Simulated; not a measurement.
# InBSi2H3F at 2 levels of theory: results, times and hardware

InBSi2H3F has 8 atoms, and is taken here as neutral and with spin multiplicity 1. A run at the r²SCAN-D4/def2-SVP level (105 basis functions) needed 2.5 s, on 2 threads of an Intel Xeon Platinum 8375C (Ice Lake). Every run below took under ten seconds.

Neighbour distances include: In–Si 3.01 Å, In–F 2.14 Å, Si–Si 2.22 Å, B–Si 2.01 Å. Single points, run with an electronic-structure code. Each one ran with 2 threads of an Intel Xeon Platinum 8375C (Ice Lake).

| Method | Basis | Energy (hartree) | HOMO–LUMO gap (eV) | Wall time | Notes |
| --- | --- | --- | --- | --- | --- |
| r²SCAN-D4 | def2-SVP (105 functions) | −895.21718 | 0.72 | 2.5 s | no search from other starts; core potential |
| HF | STO-3G (58 functions) | −6377.99658 | – | 2.0 s |  |

No cost ratio is given, since the runs differ in settings.

The r²SCAN-D4/def2-SVP run was launched with `dft run input.yaml --threads 2 --pin off --max-ram 4350MiB --events-out events.jsonl --progress --plain --runs-dir runs`.

Times are wall-clock times, each measured once on a shared host, where other jobs can slow it. The program was a development build of December 2026, and later builds may differ in speed. Unless noted, its times include a search for a lower state from other starts. Results belong to these settings; their convergence is not shown here.
